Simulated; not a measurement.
# Timings for CHCuFLiSi: HF and r²SCAN

CHCuFLiSi has 6 atoms, and is taken here as neutral and with spin multiplicity 1. A run at the r²SCAN-D4/def2-SVP level (91 basis functions) finished in 3.3 s, on 2 threads of an Intel Xeon at 2.5 GHz (Skylake/Cascade Lake).

Neighbour distances include: Cu–C 1.93 Å, Li–Cu 2.49 Å, Si–C 1.75 Å, Li–Si 2.55 Å. Single points, run with an electronic-structure code. Each run used 2 threads of an Intel Xeon at 2.5 GHz (Skylake/Cascade Lake).
- r²SCAN-D4 (def2-SVP, 91 functions; no search from other starts): 3.3 s; energy −2075.50609 hartree
- HF (STO-3G, 43 functions): 5.7 s; energy −2049.24618 hartree

No ratio is drawn from the two times, since the runs differ in settings.

The r²SCAN-D4/def2-SVP run was launched with `dft run input.yaml --threads 2 --pin off --max-ram 4350MiB --events-out events.jsonl --progress --plain --runs-dir runs`.

Each time is the wall time of a single run on a host shared with other jobs, which makes it rough. The times of the program are those of a development build of December 2026. Unless noted, its times include a search for a lower state from other starts. The results hold for the settings shown, and need not be converged.
